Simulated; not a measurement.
The cost of calculations on GaAlSnH3

GaAlSnH3 (SMILES [Al][Sn][Ga].[H].[H].[H]) has 6 atoms, and is taken here as neutral and with spin multiplicity 2. A run at the r²SCAN-D4/def2-SVP level (91 basis functions) finished in 2.3 s, on 2 threads of an Intel Xeon 6975P-C (Granite Rapids). Every run below took under a minute.

Neighbour distances: Ga–Sn 2.79 Å, Al–Sn 2.62 Å. No bond of normal length joins GaAlSn, H, H and H, which come within 1.99 Å. Single points, run with an electronic-structure code. Settings: unrestricted. Hardware for each run: 2 threads of an Intel Xeon 6975P-C (Granite Rapids).

Method     Basis                    Energy (hartree)  Wall time  Notes
r²SCAN-D4  def2-SVP (91 functions)  −2382.99361       2.3 s      no search from other starts; core potential
HF         STO-3G (57 functions)    −8104.73944       21 s

No ratio is drawn from the two times, since the runs differ in settings. ⟨S²⟩ of the unrestricted determinant reaches 1.82, against 0.75 for a pure spin state.

The r²SCAN-D4/def2-SVP run was launched with:
    dft run input.yaml --threads 2 --pin off --max-ram 4350MiB --events-out events.jsonl --progress --plain --runs-dir runs

Times are wall-clock times, each measured once on a shared host, where other jobs can slow it. The times of the program are those of a development build of December 2026. Unless noted, its times include a search for a lower state from other starts. Results belong to these settings; their convergence is not shown here.
